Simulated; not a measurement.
# Timings for Ge17H24: PBE, PBE0 and more

Ge17H24 has 41 atoms, and is taken here with a charge of −1 and with spin multiplicity 2. A run at the PBE0-D4/def2-TZVP level (960 basis functions) took 31 s, on one NVIDIA H100 GPU and 11 threads of an AMD EPYC 7R13 (Zen 3). Every run below took under five minutes.

Neighbour distances: Ge–Ge 2.43 to 2.44 Å, Ge–H 1.54 to 1.55 Å. Single points, run with an electronic-structure code. Settings: def2-TZVP (960 functions); unrestricted; no search from other starts; density fitting. Each one ran with one NVIDIA H100 GPU and 11 threads of an AMD EPYC 7R13 (Zen 3).
- PBE-D4 (started from an earlier run): 15 s; energy −35318.60572 hartree
- PBE0-D4: 31 s; energy −35319.54536 hartree
- ωB97M-V (started from an earlier run): 62 s; energy −35321.86771 hartree

No ratio to PBE-D4 is drawn for PBE0-D4 or ωB97M-V, because of different settings or a start from an earlier run. The highest filled level lies above zero in at least one run, where the extra charge is then held only by the finite basis.

The PBE0-D4 run was launched with `dft run in.yaml --threads 11 --pin off --events-out ev --progress --plain --max-ram 110592MiB --backend cuda --devices 0, --max-vram 75GiB`.

Each time is the wall time of a single run on a shared host, where other jobs can slow it. The program was a development build of December 2026, and later builds may differ in speed. Results belong to these settings; their convergence is not shown here.
